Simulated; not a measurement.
# How long does CCSD(T) take for C3H6FLi?

C3H6FLi (SMILES C[C+](C)[Li-][F]) has 11 atoms, and is taken here as neutral and with spin multiplicity 1. A run at the CCSD(T)/def2-SVP level (95 basis functions) needed 6.9 s, on 2 threads of an Arm Neoverse V1. Every run below took under ten seconds.

Neighbour distances: C–C 1.51 Å, Li–F 1.72 Å, Li–C 1.94 Å, C–H 1.11 to 1.12 Å. Single points, computed with an electronic-structure code. Hardware for each run: 2 threads of an Arm Neoverse V1.

| Method | Basis | Energy (hartree) | Correlation energy (hartree) | HOMO–LUMO gap (eV) | Dipole (D) | Wall time | Notes |
| --- | --- | --- | --- | --- | --- | --- | --- |
| PBE0 | def2-TZVPD (222 functions) | −225.09491 | – | 4.40 | 3.97 | 6.3 s | also forces |
| MP2 | def2-TZVPP (227 functions) | −224.85921 | −0.81881 | – | – | 4.2 s | 4 frozen orbitals |
| CCSD(T) | def2-SVP (95 functions) | −224.47116 | −0.68804 | – | – | 6.9 s | 4 frozen orbitals |

No ratio to PBE0/def2-TZVPD is drawn for MP2/def2-TZVPP or CCSD(T)/def2-SVP, since the runs differ in settings.

Another geometry was used too. Neighbour distances: C–C 1.45 Å, Li–F 1.55 Å, Li–C 2.07 Å, C–H 1.09 to 1.10 Å. Single point, computed with an electronic-structure code. Settings: def2-SVP (95 functions); no search from other starts. r²SCAN-D4 took 1.8 s on 2 threads of an Arm Neoverse V1. Result: energy −224.94518 hartree.

The CCSD(T)/def2-SVP run was launched with `dft run input.yaml --threads 2 --pin off --max-ram 4350MiB --events-out events.jsonl --progress --plain --runs-dir runs`.

Times are wall-clock times, each measured once on a shared host, where other jobs can slow it. The program was a development build of December 2026, and later builds may differ in speed. Unless noted, its times include a search for a lower state from other starts. The results hold for the settings shown, and need not be converged.
